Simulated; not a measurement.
# Timings for CH2Si2: HF and r²SCAN

CH2Si2 (SMILES C=[Si]=[Si]) has 5 atoms, and is taken here as neutral and with spin multiplicity 1. A run at the r²SCAN-D4/def2-SVP level (60 basis functions) took 1.5 s, on 1 thread of an Arm Neoverse V1. Every run below took under ten seconds.

Neighbour distances: Si–Si 2.17 Å, Si–C 1.77 Å, C–H 1.08 Å. Single points, run with an electronic-structure code. Each one ran with 1 thread of an Arm Neoverse V1.
- r²SCAN-D4 (def2-SVP, 60 functions; no search from other starts): 1.5 s; energy −617.85050 hartree
- HF (STO-3G, 25 functions): 0.16 s; energy −609.50364 hartree

No ratio is drawn from the two times, since the runs differ in settings.

The r²SCAN-D4/def2-SVP run was launched with `dft run input.yaml --threads 1 --pin off --max-ram 2610MiB --events-out events.jsonl --progress --plain --runs-dir runs`.

Times are wall-clock times, each measured once on a shared host, where other jobs can slow it. The times of the program are those of a development build of December 2026. Unless noted, its times include a search for a lower state from other starts. Results belong to these settings; their convergence is not shown here.
